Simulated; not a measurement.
# Timings for GaAlH3OCl: HF and r²SCAN

GaAlH3OCl has 7 atoms, and is taken here with a charge of +1 and with spin multiplicity 2. A run at the r²SCAN-D4/def2-SVP level (97 basis functions) needed 3.3 s, on 2 threads of an Arm Neoverse V2. Every run below took under ten seconds.

Neighbour distances: Ga–O 1.84 Å, Al–Cl 2.01 Å, Al–O 1.67 Å, Al–H 1.56 Å. No bond of normal length joins GaAlHOCl, H and H, which come within 0.86 Å. Single points, run with an electronic-structure code. Settings: unrestricted. Each one ran with 2 threads of an Arm Neoverse V2.

| Method | Basis | Energy (hartree) | Wall time | Notes |
| --- | --- | --- | --- | --- |
| r²SCAN-D4 | def2-SVP (97 functions) | −2703.65843 | 3.3 s | no search from other starts |
| HF | STO-3G (44 functions) | −2670.05189 | 2.7 s |  |

No ratio is drawn from the two times, since the runs differ in settings. ⟨S²⟩ of the unrestricted determinant reaches 1.47, against 0.75 for a pure spin state.

The r²SCAN-D4/def2-SVP run was launched with `dft run input.yaml --threads 2 --pin off --max-ram 4350MiB --events-out events.jsonl --progress --plain --runs-dir runs`.

Times are wall-clock times, each measured once on a shared host, where other jobs can slow it. The program was a development build of December 2026, and later builds may differ in speed. Unless noted, its times include a search for a lower state from other starts. Results belong to these settings; their convergence is not shown here.
